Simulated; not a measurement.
# InAl35N36: results and run times by method

The system is a supercell of composition InAl35N36. A run at the HSE06 level (72 atoms, 1×1×1 shifted k mesh) took 89 s, on 8 threads of an Arm Neoverse V1, building on an earlier run. Every run below took under five minutes.

Cell: 72 atoms, edges of 9.389, 9.389 and 10.035 Å, angles of 90°, 90° and 120°, 10.64 Å³ per atom. Single points with forces, run with an electronic-structure code. Settings: no spin polarisation. Each one ran with 8 threads of an Arm Neoverse V1.
- PBE (plane waves to 420 eV with PAW (an earlier set); 2×2×2 shifted mesh; started from an earlier run; also populations and analysis of states): 26 s; gap 4.60 eV, largest force 0.102 eV/Å
- r²SCAN (plane waves to 500 eV with PAW (an earlier set); 1×1×1 shifted mesh): 12 s; gap 5.58 eV, largest force 0.079 eV/Å
- HSE06 (plane waves to 420 eV with PAW (an earlier set); 1×1×1 shifted mesh; started from an earlier run; also populations and analysis of states): 89 s; gap 6.41 eV, largest force 0.186 eV/Å

No ratio to PBE is drawn for r²SCAN or HSE06, since the runs differ in settings.

The HSE06 run was launched with `dft run input.yaml --threads 8 --pin off --max-ram 19783MiB --backend cpu --events-out ev --progress --plain --runs-dir out`.

Times are wall-clock times, each measured once on a shared host, where other jobs can slow it. The program was a development build of December 2026, and later builds may differ in speed. Gaps lie between the cell's highest filled and lowest empty level on the k mesh. The 1×1×1 mesh is coarse, and a denser one would cost more. Results belong to these settings; their convergence is not shown here.
